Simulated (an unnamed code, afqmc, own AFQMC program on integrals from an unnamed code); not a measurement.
H2OBr at 15 levels of theory: results, times and hardware

H2OBr has 4 atoms, and is taken here as neutral and with spin multiplicity 2.

Neighbour distances: O–H 0.96 to 1.15 Å. No bond of normal length joins H2O and Br, which come within 2.00 Å. The geometry need not be a minimum. Single points, computed with the unnamed code.

Method          Basis                       Energy (hartree)  Correlation energy (hartree)  Wall time  Hardware                                           Notes
PBE             cc-pVDZ (51 functions)      −2650.02616       –                             7.5 s      1 thread, Arm Neoverse V2                          unrestricted
B97M-V          cc-pVDZ (51 functions)      −2649.99760       –                             38 s       1 thread, Arm Neoverse V2                          unrestricted
r²SCAN          cc-pVDZ (51 functions)      −2650.43619       –                             23 s       1 thread, Arm Neoverse V2                          unrestricted
HF              cc-pVDZ (51 functions)      −2648.35335       –                             2.3 s      1 thread, Arm Neoverse V2                          unrestricted
B3LYP           cc-pVDZ (51 functions)      −2650.51570       –                             8.5 s      1 thread, Arm Neoverse V2                          unrestricted
PBE0            cc-pVDZ (51 functions)      −2650.10293       –                             3.7 s      1 thread, Arm Neoverse V2                          unrestricted
ωB97M-V         cc-pVDZ (51 functions)      −2650.30507       –                             45 s       1 thread, Arm Neoverse V2                          unrestricted
B2PLYP          cc-pVDZ (51 functions)      −2649.98103       –                             11 s       1 thread, Arm Neoverse V2                          15 frozen orbitals; unrestricted
RPA@PBE         cc-pVDZ (51 functions)      −2648.84453       −0.55793                      11 s       1 thread, Arm Neoverse V2                          15 frozen orbitals; unrestricted
SC-NEVPT2(3,3)  cc-pVDZ (51 functions)      −2648.65929       –                             6.0 s      1 thread, Arm Neoverse V2                          frozen core; restricted open-shell
CCSD(T)         cc-pVDZ (51 functions)      −2648.68661       −0.33326                      12 s       1 thread, Arm Neoverse V2                          15 frozen orbitals; unrestricted
CCSD(T)         def2-QZVPP (206 functions)  −2648.95576       −0.48332                      43 s       1 × NVIDIA H100 + 1 thread, AMD EPYC 7R13 (Zen 3)  15 frozen orbitals; unrestricted
CCSDT(Q)        cc-pVDZ (51 functions)      −2648.68784       −0.33449                      43 s       1 thread, Arm Neoverse V2                          15 frozen orbitals; unrestricted
full CI         STO-3G (25 functions)       −2619.63605       –                             1.6 s      1 thread, Arm Neoverse V2                          15 frozen orbitals; restricted open-shell

No ratio to PBE/cc-pVDZ is drawn for the higher levels, because of different hardware or settings or searches for a lower state. CCSDT(Q)/cc-pVDZ lies 1.23 millihartree below CCSD(T)/cc-pVDZ.

The geometry is the same as above. Single point, computed with afqmc (an in-house AFQMC program). Settings: cc-pVTZ (101 functions); unrestricted; 15 correlated electrons; integrals made beforehand; AFQMC/CISD (phaseless, with the CISD trial state; statistical error 0.28 millihartree) on one NVIDIA H100 GPU and 2 threads of an AMD EPYC 7R13 (Zen 3). Result: energy −2648.90710 hartree.

Another geometry was used too. Neighbour distances: O–H 0.97 to 0.99 Å. No bond of normal length joins Br and H2O, which come within 2.11 Å. The geometry need not be a minimum. Single points, computed with the unnamed code. Settings: cc-pVDZ (51 functions). Each one ran with 1 thread of an Arm Neoverse V1.

Method  Energy (hartree)  Correlation energy (hartree)  Wall time  Notes
PBE     −2650.03656       –                             11 s       unrestricted
MP2     −2648.69508       −0.31627                      6.5 s      10 frozen orbitals; restricted open-shell

No ratio is drawn from the two times, since the runs differ in settings.

The AFQMC/CISD/cc-pVTZ run was launched with:
    afqmc ham --method phaseless --trial cisd --walkers 1400 --populations 20 --least-time 60 --time-step 0.005 --steps-per-block 50 --equilibration-blocks 28 --max-blocks 4000 --target-error 0.00023 --factor-cut 1e-05 --start spin_pure --seed 9730 --release-times 0.24,0.51,0.99,1.5 --release-step 0.03 --release-every 4 --taylor-order 6

Each time is the wall time of a single run on a shared host, where other jobs can slow it. Other jobs may have used the GPU too. The unnamed code was a development build of December 2026, and later builds may differ in speed. Unless noted, its times include a search for a lower state from other starts. The results hold for the settings shown, and need not be converged.
